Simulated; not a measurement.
# ZnSiAs2 at 5 levels of theory: results, times and hardware

The system is a crystal of composition ZnSiAs2. A run at the HSE06 level (8 atoms, 4×4×4 k mesh) finished in 1.8 min, on one NVIDIA H100 GPU and 2 threads of an AMD EPYC 7R13 (Zen 3). Every run below took under five minutes.

Cell: 8 atoms, space group I-42d, edges of 6.751 Å, angles of 130.9°, 130.9° and 71.9°, 21.46 Å³ per atom. Single points with forces, stress and bands on a path, run with an electronic-structure code. Settings: no spin polarisation.

| Method | Basis | k mesh | Gap (eV) | Pressure (GPa) | Largest force (eV/Å) | Wall time | Hardware |
| --- | --- | --- | --- | --- | --- | --- | --- |
| PBE | PAW, 420 eV | 6×6×6 | 1.15 | 2.4 | 0.048 | 24 s | 2 threads, AMD EPYC 7R13 (Zen 3) |
| r²SCAN | PAW, 500 eV | 6×6×6 | 1.43 | 0.0 | 0.003 | 24 s | 2 threads, AMD EPYC 7R13 (Zen 3) |
| HSE06 | PAW, 420 eV | 4×4×4 | 1.77 | 0.7 | 0.153 | 1.8 min | 1 × NVIDIA H100 + 2 threads, AMD EPYC 7R13 (Zen 3) |
| PBE0 | PAW, 420 eV | 4×4×4 | 2.42 | 0.5 | 0.152 | 93 s | 1 × NVIDIA H100 + 2 threads, AMD EPYC 7R13 (Zen 3) |

No ratio to PBE is drawn for r²SCAN, HSE06 or PBE0, since the runs differ in hardware or settings.

Starting cell: 8 atoms, space group I-42d, edges of 6.824 Å, angles of 130.9°, 130.9° and 71.9°, 22.18 Å³ per atom. Relaxations of cell and atoms, computed with an electronic-structure code. Settings: a 6×6×6 k mesh; no spin polarisation. Each run used 2 threads of an AMD EPYC 7R13 (Zen 3).

| Method | Basis | Relaxed volume (Å³/atom) | Gap (eV) | Wall time | Notes |
| --- | --- | --- | --- | --- | --- |
| LDA | PAW, 420 eV | 20.71 | 0.99 | 50 s | also fields on a grid |
| r²SCAN | PAW, 500 eV | 21.46 | 1.43 | 64 s |  |

No ratio is drawn from the two times, since the runs differ in settings.

The r²SCAN (relaxation) run was launched with `dft run input.yaml --threads 2 --pin off --max-ram 20275MiB --backend cpu --events-out ev --progress --plain --runs-dir out`.

Each time is the wall time of a single run on a shared host, where other jobs can slow it. Other jobs may have used the GPU too. The program was a development build of December 2026, and later builds may differ in speed. Gaps are read on the k mesh, which can miss the band edges. Results belong to these settings; their convergence is not shown here.
